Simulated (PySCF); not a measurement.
# How long does PBE0 take for C5H6Cl2O?

C5H6Cl2O (SMILES C=COC(=C)C(Cl)Cl) has 14 atoms, and is taken here as neutral and with spin multiplicity 1. A TDDFT calculation at the PBE0/def2-SVPD level (225 basis functions) needed 45 s in PySCF, on 1 thread of an Arm Neoverse V2. Every run below took under a minute.

Neighbour distances: C–Cl 1.77 to 1.79 Å, C–O 1.36 to 1.37 Å, C–C 1.32 to 1.50 Å, C–H 1.07 to 1.09 Å. TDDFT calculation with polarisability and fields on a grid, run with PySCF 2.14.0 (with in-house routines). Settings: def2-SVPD (225 functions); density fitting. PBE0 (6 singlets and 2 triplets) took 45 s on 1 thread of an Arm Neoverse V2. Result: lowest singlet excitation 5.24 eV, HOMO–LUMO gap 5.98 eV.

Neighbour distances: C–Cl 1.77 to 1.79 Å, C–O 1.36 to 1.37 Å, C–C 1.32 to 1.50 Å, C–H 1.07 to 1.09 Å. NMR calculation with field gradients and a triplet excitation, run with PySCF 2.14.0 (with in-house routines). Settings: MINI (54 functions); density fitting. BLYP took 11 s on 1 thread of an Intel Xeon Platinum 8488C (Sapphire Rapids). Result: mean C shielding 117.2 ppm, mean H shielding 25.14 ppm, HOMO–LUMO gap 3.98 eV.

Each time is the wall time of a single run on a shared host, where other jobs can slow it. Results belong to these settings; their convergence is not shown here.
